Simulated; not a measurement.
# Timings for C2H2F2Te: r²SCAN, CCSD(T) and more

C2H2F2Te (SMILES FC1[Te]C1F) has 7 atoms, and is taken here as neutral and with spin multiplicity 1. A run at the CCSD(T)/def2-SVP level (92 basis functions) needed 46 s, on 1 thread of an AMD EPYC (Zen 3).

Neighbour distances: C–Te 2.26 Å, C–F 1.36 Å, C–C 1.47 Å, C–H 1.10 Å. Single points, run with an electronic-structure code. Settings: core potential. Each one ran with 1 thread of an AMD EPYC (Zen 3).
- MP2 (def2-TZVPP, 202 functions; 8 frozen orbitals): 26 s; energy −544.12101 hartree, correlation energy −1.29392 hartree
- CCSD(T) (def2-SVP, 92 functions; 8 frozen orbitals): 46 s; energy −543.28116 hartree, correlation energy −0.80873 hartree

No cost ratio is given, since the runs differ in settings.

Another geometry was used too. Neighbour distances: C–Te 2.18 Å, C–F 1.35 Å, C–C 1.45 Å, C–H 1.08 Å. Single point, computed with an electronic-structure code. Settings: def2-SVP (92 functions); no search from other starts; core potential. r²SCAN-D4 took 5.7 s on 1 thread of an AMD EPYC (Zen 3). Result: energy −544.82538 hartree.

The CCSD(T)/def2-SVP run was launched with `dft run input.yaml --threads 1 --pin off --max-ram 2610MiB --events-out events.jsonl --progress --plain --runs-dir runs`.

Each time is the wall time of a single run on a host shared with other jobs, which makes it rough. The program was a development build of December 2026, and later builds may differ in speed. Unless noted, its times include a search for a lower state from other starts. The results hold for the settings shown, and need not be converged.
